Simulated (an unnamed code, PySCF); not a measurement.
# How long does CCSD(T) take for C3H9BO?

C3H9BO (SMILES CBOCC) has 14 atoms, and is taken here as neutral and with spin multiplicity 1. A run at the CCSD(T)/def2-SVP level (115 basis functions) finished in 13 s in the unnamed code, on 2 threads of an Intel Xeon at 2.7 GHz.

Neighbour distances include: C–O 1.41 Å, B–O 1.35 Å, C–C 1.51 Å, B–C 1.57 Å. NMR calculations, run with PySCF 2.14.0 (with in-house routines). Settings: pcSseg-1 (130 functions); density fitting. Each one ran with 1 thread of an Arm Neoverse V2.

| Method | Mean C shielding (ppm) | Mean H shielding (ppm) | HOMO–LUMO gap (eV) |
| --- | --- | --- | --- |
| BP86 | 145.5 | 29.16 | 6.21 |
| PBE | 145.8 | 29.09 | 6.13 |
| B3LYP | 145.5 | 29.33 | 8.18 |
| BHandHLYP | 151.5 | 29.43 | 11.09 |
| PBE0 | 151.3 | 29.20 | 8.63 |

Another geometry was used too. Neighbour distances include: C–O 1.42 Å, B–O 1.35 Å, C–C 1.52 Å, B–C 1.58 Å. Single points, run with the unnamed code. Each one ran with 2 threads of an Intel Xeon at 2.7 GHz.

| Method | Basis | Energy (hartree) | Correlation energy (hartree) | Wall time | Notes |
| --- | --- | --- | --- | --- | --- |
| MP2 | def2-TZVPP (281 functions) | −219.39043 | −0.86798 | 7.5 s | 5 frozen orbitals |
| CCSD(T) | def2-SVP (115 functions) | −219.06084 | −0.78495 | 13 s | 5 frozen orbitals |

No cost ratio is given, since the runs differ in settings.

Another geometry was used too. Neighbour distances include: C–O 1.41 Å, B–O 1.33 Å, C–C 1.53 Å, B–C 1.60 Å. Single point, computed with the unnamed code. Settings: def2-SVP (115 functions); no search from other starts. r²SCAN-D4 took 1.9 s on 2 threads of an Intel Xeon at 2.7 GHz. Result: energy −219.55199 hartree.

The CCSD(T)/def2-SVP run was launched with `dft run input.yaml --threads 2 --pin off --max-ram 4350MiB --events-out events.jsonl --progress --plain --runs-dir runs`.

Each time is the wall time of a single run on a shared host, where other jobs can slow it. The unnamed code was a development build of December 2026, and later builds may differ in speed. Unless noted, its times include a search for a lower state from other starts. The results hold for the settings shown, and need not be converged.
